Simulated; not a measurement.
# Ga4Te5: results and run times by method

Ga4Te5 has 9 atoms, and is taken here as neutral and with spin multiplicity 5, which need not be its ground state. A run at the PBE0-D4/def2-SVP level (258 basis functions) finished in 15 s, on 4 threads of an AMD EPYC 9R45 (Zen 5), building on an earlier run. Every run below took under a minute.

Neighbour distances: Ga–Te 2.55 to 3.00 Å. Single points, computed with an electronic-structure code. Settings: def2-SVP (258 functions); unrestricted; no search from other starts; core potential; started from an earlier run. Each one ran with 4 threads of an AMD EPYC 9R45 (Zen 5).

| Method | Energy (hartree) | Wall time |
| --- | --- | --- |
| PBE-D4 | −9037.70521 | 4.3 s |
| r²SCAN-D4 | −9039.36474 | 11 s |
| PBE0-D4 | −9037.92717 | 15 s |

No ratio to PBE-D4 is drawn for r²SCAN-D4 or PBE0-D4, because of a start from an earlier run.

The PBE0-D4 run was launched with `dft run in.yaml --threads 4 --pin off --events-out ev --progress --plain --max-ram 6963MiB`.

Each time is the wall time of a single run on a shared host, where other jobs can slow it. The program was a development build of December 2026, and later builds may differ in speed. Results belong to these settings; their convergence is not shown here.
